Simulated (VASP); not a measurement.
# The cost of calculations on DyO2

The system is a periodic cell of composition DyO2. A run at the r²SCAN level (3 atoms, 6×6×6 shifted k mesh) took 39 min in VASP, with 1 MPI rank on an Intel Xeon.

Cell: 3 atoms, edges of 3.862, 3.865 and 3.880 Å, angles of 59.8°, 13.58 Å³ per atom. Single points with forces and stress, run with VASP 6.6.1. Settings: a 6×6×6 shifted k mesh.
- revPBE+U (plane waves to 600 eV with PAW (Dy, O); U = 2 eV on Dy; spin-polarised; also populations): 18 min with 1 MPI rank on an Intel Xeon 6975P-C (Granite Rapids); no gap, pressure −3.9 GPa, largest force 0.390 eV/Å, net moment 6.00 μB
- r²SCAN (plane waves to 800 eV with PAW (Dy, O); no spin polarisation): 39 min with 1 MPI rank on an Intel Xeon; no gap, pressure −16.0 GPa, largest force 0.485 eV/Å

No cost ratio is given, since the runs differ in hardware and settings. The time of r²SCAN includes a first step with PBE, which took 6.1 min.

Each step of the r²SCAN run was launched with `mpirun -np 1 vasp_std > vasp.out`.

Times are wall-clock times, each measured once on a host shared with other jobs, which makes it rough. Some runs may not have reached the lowest state. Results belong to these settings; their convergence is not shown here.
